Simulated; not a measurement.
# How long does r²SCAN take for Cs2RbCl3?

The system is a periodic cell of composition Cs2RbCl3. A relaxation of cell and atoms at the r²SCAN+rVV10 level (6 atoms, 6×6×2 k mesh) took 2.1 min, on 2 threads of an AMD EPYC 7R13 (Zen 3). Every run below took under five minutes.

Starting cell: 6 atoms, edges of 4.849, 4.370 and 12.814 Å, angles of 90°, 100.6° and 90°, 44.48 Å³ per atom. Relaxation of cell and atoms, run with an electronic-structure code. Further output: fields on a grid. Settings: plane waves to 500 eV with PAW; a 6×6×2 k mesh; no spin polarisation. r²SCAN+rVV10 took 2.1 min on 2 threads of an AMD EPYC 7R13 (Zen 3). Result: relaxed volume 44.86 Å³/atom, gap 4.20 eV.

Starting cell: 6 atoms, edges of 5.416, 4.755 and 9.612 Å, angles of 90°, 90.1° and 90°, 41.25 Å³ per atom. Relaxation of cell and atoms, run with an electronic-structure code. Further output: fields on a grid. Settings: plane waves to 420 eV with PAW; a 4×4×2 k mesh; no spin polarisation. PBEsol took 83 s on 2 threads of an AMD EPYC 7R13 (Zen 3). Result: relaxed volume 44.48 Å³/atom, gap 3.87 eV.

The r²SCAN+rVV10 run was launched with `dft run input.yaml --threads 2 --pin off --max-ram 29491MiB --backend cpu --events-out ev --progress --plain --runs-dir out`.

Times are wall-clock times, each measured once on a shared host, where other jobs can slow it. The program was a development build of December 2026, and later builds may differ in speed. Gaps are read on the k mesh, which can miss the band edges. Results belong to these settings; their convergence is not shown here.
